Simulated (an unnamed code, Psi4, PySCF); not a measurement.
# How long does CCSD(T) take for SeO?

SeO (SMILES O=[Se]) has 2 atoms, and is taken here as neutral and with spin multiplicity 3, which need not be its ground state.

Neighbour distances: Se–O 1.60 Å. Single points, computed with the unnamed code. Settings: STO-3G (23 functions); unrestricted. Hardware for each run: 1 thread of an Arm Neoverse V1.

| Method | Energy (hartree) | Correlation energy (hartree) | Wall time | Notes |
| --- | --- | --- | --- | --- |
| PBE | −2448.49654 | – | 1.3 s |  |
| SVWN5 | −2444.81769 | – | 0.77 s |  |
| r²SCAN | −2449.05587 | – | 4.2 s |  |
| HF | −2447.33851 | – | 0.20 s |  |
| HSE06 | −2448.70260 | – | 1.6 s |  |
| PBE0 | −2448.70569 | – | 1.3 s |  |
| ωB97M-V | −2449.07810 | – | 15 s |  |
| B2PLYP | −2448.57700 | – | 1.7 s | 10 frozen orbitals |
| MP2 | −2447.39115 | −0.05264 | 0.22 s | 10 frozen orbitals |
| RPA@PBE | −2447.46910 | −0.14452 | 1.4 s | 10 frozen orbitals |
| CCSD(T) | −2447.42171 | −0.08320 | 0.38 s | 10 frozen orbitals |
| CCSDT | −2447.42174 | −0.08324 | 0.56 s | 10 frozen orbitals |
| CCSDT(Q) | −2447.42239 | −0.08389 | 0.83 s | 10 frozen orbitals |
| CCSDTQ | −2447.42293 | −0.08443 | 1.9 min | 10 frozen orbitals |
| full CI | −2447.42293 | – | 0.68 s | 10 frozen orbitals |

No ratio to PBE is drawn for the higher levels, because of different settings or searches for a lower state. CCSDTQ lies 1.22 millihartree below CCSD(T). The T1 diagnostic reaches 0.053, so coupled cluster is less dependable here than usual.

The geometry is the same as above. Single points, run with PySCF 2.14.0. Settings: def2-TZVPPD (97 functions); unrestricted. Each run used 1 thread of an Arm Neoverse V2.

| Method | Energy (hartree) | Correlation energy (hartree) | Dipole (D) | Notes |
| --- | --- | --- | --- | --- |
| PBE | −2476.32826 | – | 1.85 |  |
| r²SCAN | −2476.71262 | – | 1.87 |  |
| PBE0 | −2476.39246 | – | 2.03 |  |
| B2PLYP | −2476.33665 | – | – | 10 frozen orbitals |
| CCSD(T) | −2475.19690 | −0.50267 | – | 10 frozen orbitals |

The geometry is the same as above. Single points, computed with Psi4 1.11. Settings: unrestricted. Each run used 1 thread of an Intel Xeon Platinum 8488C (Sapphire Rapids).

| Method | Basis | Energy (hartree) | Dipole (D) | Notes |
| --- | --- | --- | --- | --- |
| PBE | STO-3G (23 functions) | −2448.49654 | 0.28 |  |
| r²SCAN | def2-TZVP (79 functions) | −2476.71042 | 1.91 | also forces |
| TPSSh | def2-TZVP (79 functions) | −2476.68658 | 1.94 | also forces |

The CCSD(T)/def2-TZVPPD run was launched with `OMP_NUM_THREADS=1 python input.py`.

Each time is the wall time of a single run on a shared host, where other jobs can slow it. The times of the unnamed code are those of a development build of December 2026. Unless noted, its times include a search for a lower state from other starts. Results belong to these settings; their convergence is not shown here.
